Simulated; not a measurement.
# The cost of calculations on AgC24

The system is a supercell of composition AgC24 with a charge of +1 per cell. A run at the HSE06 level (25 atoms, 1×1×1 shifted k mesh) took 20 s, on one NVIDIA H100 GPU and 4 threads of an AMD EPYC 7R13 (Zen 3). Every run below took under a minute.

Cell: 25 atoms, edges of 5.026, 5.026 and 7.539 Å, angles of 60°, 5.39 Å³ per atom. Single point with forces, populations and analysis of states, run with an electronic-structure code. Settings: plane waves to 420 eV with PAW; a 1×1×1 shifted k mesh; no spin polarisation; symmetry off. HSE06 took 20 s on one NVIDIA H100 GPU and 4 threads of an AMD EPYC 7R13 (Zen 3). Result: largest force 0.325 eV/Å.

At one k point in this cell, the results of HSE06 may be off.

Starting cell: 25 atoms, edges of 5.026, 5.026 and 7.539 Å, angles of 60°, 5.39 Å³ per atom. Its atoms' positions may differ from those above. Relaxation of the atoms, run with an electronic-structure code. Further output: populations. Settings: plane waves to 420 eV with PAW; a 1×1×1 shifted k mesh; no spin polarisation; symmetry off. PBEsol took 30 s on one NVIDIA H100 GPU and 4 threads of an AMD EPYC 7R13 (Zen 3). Result: gap 2.02 eV.

The HSE06 run was launched with `dft run in.yaml --threads 4 --pin off --max-ram 61750MiB --runs-dir r --events-out ev --progress --plain --backend cuda --devices 0, --max-vram 37GiB`.

Times are wall-clock times, each measured once on a shared host, where other jobs can slow it. Other jobs may have used the GPU too. The times of the program are those of a development build of December 2026. Gaps lie between the cell's highest filled and lowest empty level on the k mesh. The 1×1×1 mesh is coarse, and a denser one would cost more. Results belong to these settings; their convergence is not shown here.
